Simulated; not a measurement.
# The cost of calculations on ZnSnSb2

The system is a crystal of composition ZnSnSb2. A run at the HSE06 level (4 atoms, 4×4×4 k mesh) took 46 s, on 4 threads of an Arm Neoverse V1. Every run below took under ten minutes.

Cell: 4 atoms, space group R3m, edges of 7.740 Å, angles of 33.5°, 31.52 Å³ per atom. Single points with forces and stress, run with an electronic-structure code. Settings: no spin polarisation.

| Method | Basis | k mesh | Gap (eV) | Pressure (GPa) | Largest force (eV/Å) | Wall time | Hardware | Notes |
| --- | --- | --- | --- | --- | --- | --- | --- | --- |
| PBE | PAW, 420 eV | 6×6×6 | none | 1.5 | 0.142 | 12 s | 2 threads, Arm Neoverse V1 | also bands on a path |
| r²SCAN | PAW, 500 eV | 4×4×4 | none | 0.2 | 0.112 | 4.4 s | 4 threads, Arm Neoverse V1 |  |
| HSE06 | PAW, 420 eV | 4×4×4 | none | 0.3 | 0.184 | 46 s | 4 threads, Arm Neoverse V1 |  |

No ratio to PBE is drawn for r²SCAN or HSE06, since the runs differ in hardware and settings.

The starting cell is the same as above. Relaxation of cell and atoms, run with an electronic-structure code. Settings: plane waves to 420 eV with PAW; a 4×4×4 k mesh; no spin polarisation. HSE06 took 8.3 min on 2 threads of an Arm Neoverse V1. Result: relaxed volume 31.82 Å³/atom, no gap.

Starting cell: 4 atoms, space group R3m, edges of 7.823 Å, angles of 33.6°, 32.61 Å³ per atom. Relaxations of cell and atoms, computed with an electronic-structure code. Settings: a 6×6×6 k mesh; no spin polarisation. Hardware for each run: 2 threads of an Arm Neoverse V1.

| Method | Basis | Relaxed volume (Å³/atom) | Gap (eV) | Wall time |
| --- | --- | --- | --- | --- |
| LDA | PAW, 420 eV | 29.93 | none | 46 s |
| r²SCAN | PAW, 500 eV | 31.52 | none | 92 s |

No ratio is drawn from the two times, since the runs differ in settings.

The HSE06 (single point) run was launched with `dft run input.yaml --threads 4 --pin off --max-ram 3686MiB --backend cpu --events-out ev --progress --plain --runs-dir out`.

Each time is the wall time of a single run on a host shared with other jobs, which makes it rough. The program was a development build of December 2026, and later builds may differ in speed. Results belong to these settings; their convergence is not shown here.
